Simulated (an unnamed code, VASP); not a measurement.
# The cost of calculations on Cd2ZnTe3

The system is a crystal of composition Cd2ZnTe3. A relaxation of cell and atoms at the r²SCAN+rVV10 level (6 atoms, 6×6×6 k mesh) needed 56 min in VASP, with 1 MPI rank on an Intel Xeon.

Starting cell: 6 atoms, space group P6/mmm, edges of 7.047, 7.047 and 4.346 Å, angles of 90°, 90° and 120°, 31.15 Å³ per atom. Relaxation of cell and atoms, computed with VASP 6.6.1. Settings: plane waves to 550 eV with PAW (Cd, Te, Zn); a 6×6×6 k mesh; no spin polarisation. r²SCAN+rVV10 took 56 min with 1 MPI rank on an Intel Xeon. Result: relaxed volume 32.46 Å³/atom, no gap.

The time of r²SCAN+rVV10 includes a first relaxation with PBE, which took 7.7 min.

Starting cell: 6 atoms, space group P6/mmm, edges of 6.570, 6.570 and 4.241 Å, angles of 90°, 90° and 120°, 26.42 Å³ per atom. Relaxation of cell and atoms, run with the unnamed code. Settings: plane waves to 420 eV with PAW; a 3×3×4 k mesh; no spin polarisation; PBE. Result: relaxed volume 33.12 Å³/atom, no gap.

Each step of the r²SCAN+rVV10 run was launched with `mpirun -np 1 vasp_std > vasp.out`.

Each time is the wall time of a single run on a host shared with other jobs, which makes it rough. The unnamed code was a development build of December 2026. Results belong to these settings; their convergence is not shown here.
